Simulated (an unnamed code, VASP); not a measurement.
# The cost of calculations on LaF3

The system is a periodic cell of composition LaF3. A run at the PBE0 level (24 atoms, 6×6×2 k mesh) finished in 5.6 min in the unnamed code, on 6 threads of an Intel Xeon Platinum 8488C (Sapphire Rapids).

Starting cell: 24 atoms, space group P-3c1, edges of 7.167, 7.167 and 7.332 Å, angles of 90°, 90° and 120°, 13.59 Å³ per atom. Relaxations of cell and atoms, computed with the unnamed code. Settings: a 6×6×4 k mesh; no spin polarisation.
- PBE (plane waves to 420 eV with PAW (an earlier set)): 44 s on 8 threads of an AMD EPYC 9R45 (Zen 5); relaxed volume 14.06 Å³/atom, gap 6.09 eV
- PBEsol (plane waves to 420 eV with PAW (an earlier set)): 38 s on 8 threads of an AMD EPYC 9R45 (Zen 5); relaxed volume 13.40 Å³/atom, gap 6.34 eV
- r²SCAN (plane waves to 500 eV with PAW (an earlier set); also fields on a grid): 87 s on 8 threads of an Intel Xeon Platinum 8375C (Ice Lake); relaxed volume 13.69 Å³/atom, gap 7.06 eV

No ratio to PBE is drawn for r²SCAN, since the runs differ in hardware and settings.

Another cell: 24 atoms, space group P-3c1, edges of 7.185, 7.185 and 7.350 Å, angles of 90°, 90° and 120°, 13.69 Å³ per atom. Single point with forces, stress, DOS, Bader charges, populations and fields on a grid, run with the unnamed code. Settings: plane waves to 420 eV with PAW (an earlier set); a 6×6×2 k mesh; no spin polarisation. PBE0 took 5.6 min on 6 threads of an Intel Xeon Platinum 8488C (Sapphire Rapids). Result: gap 10.59 eV, pressure 0.1 GPa, largest force 0.075 eV/Å.

Cell: 24 atoms, space group P-3c1, edges of 7.167, 7.167 and 7.332 Å, angles of 90°, 90° and 120°, 13.59 Å³ per atom. Single point with forces, stress and field gradients, computed with VASP 6.6.1. Settings: plane waves to 580 eV with PAW (F, La); a 4×4×3 k mesh; no spin polarisation; r²SCAN on one NVIDIA H100 GPU and 1 MPI rank on an AMD EPYC 7R13 (Zen 3). Result: gap 7.18 eV, pressure 0.2 GPa, largest force 0.010 eV/Å.

The PBE0 run was launched with `dft run input.yaml --threads 6 --pin off --max-ram 14336MiB --backend cpu --events-out ev --progress --plain --runs-dir out`.

Times are wall-clock times, each measured once on a host shared with other jobs, which makes it rough. The unnamed code was a development build of December 2026, and later builds may differ in speed. Gaps are read on the k mesh, which can miss the band edges. The results hold for the settings shown, and need not be converged.
